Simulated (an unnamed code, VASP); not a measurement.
# Be3Se2S: results and run times by method

The system is a crystal of composition Be3Se2S. A run at the r²SCAN level (12 atoms, 6×6×4 k mesh) finished in 40 s in the unnamed code, on 1 thread of an Intel Xeon 6975P-C (Granite Rapids).

Starting cell: 12 atoms, space group Cmc2_1, edges of 6.227, 6.227 and 5.800 Å, angles of 90°, 90° and 59.7°, 16.18 Å³ per atom. Relaxation of cell and atoms, run with VASP 6.6.1. Settings: plane waves to 600 eV with PAW (Be, S, Se); a 2×2×2 k mesh; no spin polarisation. PBE result: relaxed volume 16.32 Å³/atom, gap 3.40 eV.

Another cell: 12 atoms, space group Cmc2_1, edges of 6.200, 6.200 and 5.899 Å, angles of 90°, 90° and 60°, 16.36 Å³ per atom. Single point with forces and stress, computed with the unnamed code. Settings: plane waves to 500 eV with PAW; a 6×6×4 k mesh; no spin polarisation. r²SCAN took 40 s on 1 thread of an Intel Xeon 6975P-C (Granite Rapids). Result: gap 3.83 eV, pressure −0.6 GPa, largest force 0.038 eV/Å.

The r²SCAN run was launched with `dft run input.yaml --threads 1 --pin off --max-ram 2560MiB --backend cpu --events-out ev --progress --plain --runs-dir out`.

Each time is the wall time of a single run on a shared host, where other jobs can slow it. The times of the unnamed code are those of a development build of December 2026. Gaps are read on the k mesh, which can miss the band edges. The results hold for the settings shown, and need not be converged.
